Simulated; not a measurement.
# Zn16Ge15P32: results and run times by method

The system is a supercell of composition Zn16Ge15P32 with a charge of −4 per cell. A run at the HSE06 level (63 atoms, 1×1×1 shifted k mesh) needed 21 s, on one NVIDIA GB200 GPU and 8 threads of an Arm Neoverse V2. Every run below took under a minute.

Cell: 63 atoms, edges of 10.848, 10.848 and 10.709 Å, angles of 90°, 20.00 Å³ per atom. Single point with forces, populations and analysis of states, run with an electronic-structure code. Settings: plane waves to 420 eV with PAW; a 1×1×1 shifted k mesh; no spin polarisation; symmetry off. HSE06 took 21 s on one NVIDIA GB200 GPU and 8 threads of an Arm Neoverse V2. Result: gap 1.77 eV, largest force 0.405 eV/Å.

Starting cell: 63 atoms, edges of 10.848, 10.848 and 10.709 Å, angles of 90°, 20.00 Å³ per atom. Its atoms' positions may differ from those above. Relaxation of the atoms, computed with an electronic-structure code. Further output: populations. Settings: plane waves to 420 eV with PAW; a 1×1×1 shifted k mesh; no spin polarisation; symmetry off. PBEsol took 4.3 s on one NVIDIA GB200 GPU and 8 threads of an Arm Neoverse V2. Result: gap 1.05 eV.

The HSE06 run was launched with `dft run in.yaml --threads 8 --pin off --max-ram 118750MiB --runs-dir r --events-out ev --progress --plain --backend cuda --devices 0, --max-vram 170GiB`.

Each time is the wall time of a single run on a host shared with other jobs, which makes it rough. Other jobs may have used the GPU too. The times of the program are those of a development build of December 2026. Gaps lie between the cell's highest filled and lowest empty level on the k mesh. Results belong to these settings; their convergence is not shown here.
